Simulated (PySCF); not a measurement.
# How long does PBE0 take for C4H8O3S?

C4H8O3S (SMILES C[C+](C)CS(=O)(=O)[O-]) has 16 atoms, and is taken here as neutral and with spin multiplicity 1. An NMR calculation at the PBE0/def2-SVPD level (240 basis functions) took 28 s in PySCF, on 1 thread of an AMD EPYC 9R14 (Zen 4). Every run below took under a minute.

Neighbour distances: S–O 1.43 Å, C–S 2.05 Å, C–C 1.37 to 1.47 Å, C–H 1.08 to 1.10 Å. NMR calculations, computed with PySCF 2.14.0 (with in-house routines). Settings: density fitting. Each run used 1 thread of an AMD EPYC 9R14 (Zen 4).

| Method | Basis | Mean C shielding (ppm) | Mean H shielding (ppm) | HOMO–LUMO gap (eV) | Wall time | Notes |
| --- | --- | --- | --- | --- | --- | --- |
| KT2 | def2-SVP (156 functions) | 101.7 | 27.85 | 2.54 | 32 s | also field gradients and a triplet excitation |
| OPBE | 6-31G (92 functions) | 105.6 | 29.01 | 2.73 | 23 s | also field gradients and a triplet excitation |
| PBE0 | def2-SVPD (240 functions) | 93.1 | 27.73 | 4.95 | 28 s |  |

No ratio to KT2/def2-SVP is drawn for PBE0/def2-SVPD, since the runs differ in settings.

Each time is the wall time of a single run on a shared host, where other jobs can slow it. The results hold for the settings shown, and need not be converged.
